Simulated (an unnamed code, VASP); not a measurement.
# ZnSb2O4 at 2 levels of theory: results, times and hardware

The system is a crystal of composition ZnSb2O4. A relaxation of cell and atoms at the r²SCAN+rVV10 level (7 atoms, 6×6×6 k mesh) needed 99 min in VASP, with 1 MPI rank on an AMD EPYC (Zen 5).

Starting cell: 7 atoms, space group I422, edges of 4.885 Å, angles of 110.6°, 110.6° and 107.3°, 12.81 Å³ per atom. Relaxation of cell and atoms, run with VASP 6.6.1. Settings: plane waves to 660 eV with PAW (O, Sb, Zn); a 6×6×6 k mesh; no spin polarisation. r²SCAN+rVV10 took 99 min with 1 MPI rank on an AMD EPYC (Zen 5). Result: relaxed volume 12.87 Å³/atom, no gap.

The time of r²SCAN+rVV10 includes a first relaxation with PBE, which took 16 min.

Starting cell: 7 atoms, space group I422, edges of 5.210 Å, angles of 104°, 104° and 121.1°, 15.06 Å³ per atom. Relaxation of cell and atoms, run with the unnamed code. Further output: fields on a grid. Settings: plane waves to 420 eV with PAW; a 6×6×6 k mesh; no spin polarisation; PBEsol on 4 threads of an Arm Neoverse V1. Result: relaxed volume 12.81 Å³/atom, no gap.

Each step of the r²SCAN+rVV10 run was launched with `mpirun -np 1 vasp_std > vasp.out`.

Times are wall-clock times, each measured once on a shared host, where other jobs can slow it. The unnamed code was a development build of December 2026. Results belong to these settings; their convergence is not shown here.
